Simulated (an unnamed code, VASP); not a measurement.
# How long does r²SCAN take for RbInF3?

The system is a crystal of composition RbInF3. A relaxation of cell and atoms at the r²SCAN+rVV10 level (10 atoms, 8×8×4 k mesh) needed 80 s in the unnamed code, on 4 threads of an AMD EPYC 7B13 (Zen 3).

Starting cell: 10 atoms, space group Cmcm, edges of 6.221, 6.221 and 8.563 Å, angles of 90°, 90° and 147°, 18.07 Å³ per atom. Relaxation of cell and atoms, computed with the unnamed code. Settings: plane waves to 500 eV with PAW; an 8×8×4 k mesh; no spin polarisation. r²SCAN+rVV10 took 80 s on 4 threads of an AMD EPYC 7B13 (Zen 3). Result: relaxed volume 17.74 Å³/atom, no gap.

The cell is the same as at the start above. Single point with forces, stress and fields on a grid, run with VASP 6.6.1. Settings: plane waves to 600 eV with PAW (F, In_d, Rb_sv); a 6×6×4 k mesh; no spin polarisation; PBEsol. Result: no gap, pressure −0.1 GPa, largest force 0.010 eV/Å.

The r²SCAN+rVV10 run was launched with `dft run input.yaml --threads 4 --pin off --max-ram 4608MiB --backend cpu --events-out ev --progress --plain --runs-dir out`.

Each time is the wall time of a single run on a shared host, where other jobs can slow it. The unnamed code was a development build of December 2026, and later builds may differ in speed. Results belong to these settings; their convergence is not shown here.
